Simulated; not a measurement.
# The cost of calculations on Sr12Ca4F32

The system is an interface cell of composition Sr12Ca4F32. A run at the HSE06 level (48 atoms, 4×4×1 k mesh) took 41 s, on one NVIDIA GB300 GPU and 8 threads of an Arm Neoverse V2. Every run below took under a minute.

Cell: 48 atoms, edges of 4.072, 4.072 and 45.075 Å, angles of 90°. Single point with forces, populations and analysis of states, computed with an electronic-structure code. Settings: plane waves to 420 eV with PAW; a 4×4×1 k mesh; no spin polarisation. HSE06 took 41 s on one NVIDIA GB300 GPU and 8 threads of an Arm Neoverse V2. Result: gap 8.71 eV.

Another structure of this composition, at the start: 48 atoms, edges of 4.072, 4.072 and 44.890 Å, angles of 90°. Relaxation of the atoms and part of the cell, computed with an electronic-structure code. Further output: populations. Settings: plane waves to 420 eV with PAW; a 6×6×1 k mesh; no spin polarisation. PBEsol took 19 s on one NVIDIA GB300 GPU and 8 threads of an Arm Neoverse V2. Result: gap 6.50 eV.

Each time is the wall time of a single run on a shared host, where other jobs can slow it. Other jobs may have used the GPU too. The times of the program are those of a development build of December 2026. Gaps lie between the cell's highest filled and lowest empty level on the k mesh. The results hold for the settings shown, and need not be converged.
